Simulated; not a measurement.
What PBE and CCSD(T) cost for C6H16GeO2

C6H16GeO2 has 25 atoms, and is taken here as neutral and with spin multiplicity 1. A run at the CCSD(T)/def2-TZVP level (392 basis functions) needed 20 s, on one NVIDIA H100 GPU and 2 threads of an AMD EPYC 7R13 (Zen 3), building on an earlier run.

Neighbour distances include: Ge–O 1.80 to 1.81 Å, Ge–C 1.95 to 1.96 Å, C–O 1.42 Å, C–C 1.52 Å. Single points, computed with an electronic-structure code. Settings: no search from other starts. Hardware for each run: one NVIDIA H100 GPU and 2 threads of an AMD EPYC 7R13 (Zen 3).

Method        Basis                      Energy (hartree)  Correlation energy (hartree)  HOMO–LUMO gap (eV)  Wall time  Notes
PBE-D4        def2-TZVP (392 functions)  −2465.13043       –                             5.71                1.7 s      started from an earlier run
r²SCAN-D4     def2-TZVP (392 functions)  −2465.70160       –                             6.61                2.0 s      started from an earlier run
HF            6-31G (131 functions)      −2461.17547       –                             15.57               1.1 s
B3LYP-D4      6-31G (131 functions)      −2465.41351       –                             7.91                1.4 s
CAM-B3LYP-D4  def2-TZVP (392 functions)  −2465.87886       –                             10.26               2.1 s      started from an earlier run
r²SCAN0-D4    def2-TZVP (392 functions)  −2465.64018       –                             8.68                2.1 s      started from an earlier run
B2PLYP        def2-TZVP (392 functions)  −2465.21964       –                             –                   4.6 s      17 frozen orbitals; started from an earlier run; also forces
RPA@PBE       def2-TZVP (392 functions)  −2464.53407       −2.82782                      –                   3.1 s      17 frozen orbitals; started from an earlier run
CCSD(T)       def2-TZVP (392 functions)  −2463.71804       −1.89733                      –                   20 s       17 frozen orbitals; started from an earlier run

No ratio to PBE-D4/def2-TZVP is drawn for the higher levels, because of different settings or a start from an earlier run.

The CCSD(T)/def2-TZVP run was launched with:
    dft run in.yaml --threads 2 --pin off --events-out ev --progress --plain --max-ram 22528MiB --backend cuda --devices 0, --max-vram 18GiB

Times are wall-clock times, each measured once on a host shared with other jobs, which makes it rough. Other jobs may have used the GPU too. The program was a development build of December 2026, and later builds may differ in speed. Results belong to these settings; their convergence is not shown here.
